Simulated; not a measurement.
# What PBE and PBE0 cost for C22H20OS

C22H20OS (SMILES CC(=O)SCCCCc1ccc2ccc3cccc4ccc1c2c34) has 44 atoms, and is taken here as neutral and with spin multiplicity 3, which need not be its ground state. A run at the PBE0-D4/def2-TZVP level (870 basis functions) finished in 18 s, on one NVIDIA H100 GPU and 2 threads of an AMD EPYC 7R13 (Zen 3). Every run below took under five minutes.

Neighbour distances: C–S 1.80 to 1.83 Å, C–O 1.22 Å, C–C 1.37 to 1.54 Å, C–H 1.10 to 1.11 Å. Single points, computed with an electronic-structure code. Settings: density fitting. Each run used one NVIDIA H100 GPU and 2 threads of an AMD EPYC 7R13 (Zen 3).

| Method | Basis | Energy (hartree) | Wall time | Notes |
| --- | --- | --- | --- | --- |
| PBE-D4 | def2-TZVP (870 functions) | −1322.83615 | 12 s | unrestricted; no search from other starts; started from an earlier run |
| PBE0-D4 | def2-TZVP (870 functions) | −1322.93694 | 18 s | unrestricted; no search from other starts |
| r²SCAN0 | def2-mTZVPP (569 functions) | −1323.39589 | 80 s | restricted open-shell |

No ratio to PBE-D4/def2-TZVP is drawn for PBE0-D4/def2-TZVP or r²SCAN0/def2-mTZVPP, since the runs differ in settings.

The PBE0-D4/def2-TZVP run was launched with `dft run in.yaml --threads 2 --pin off --events-out ev --progress --plain --max-ram 32768MiB --backend cuda --devices 0, --max-vram 18GiB`.

Each time is the wall time of a single run on a shared host, where other jobs can slow it. Other jobs may have used the GPU too. The times of the program are those of a development build of December 2026. Unless noted, its times include a search for a lower state from other starts. The results hold for the settings shown, and need not be converged.
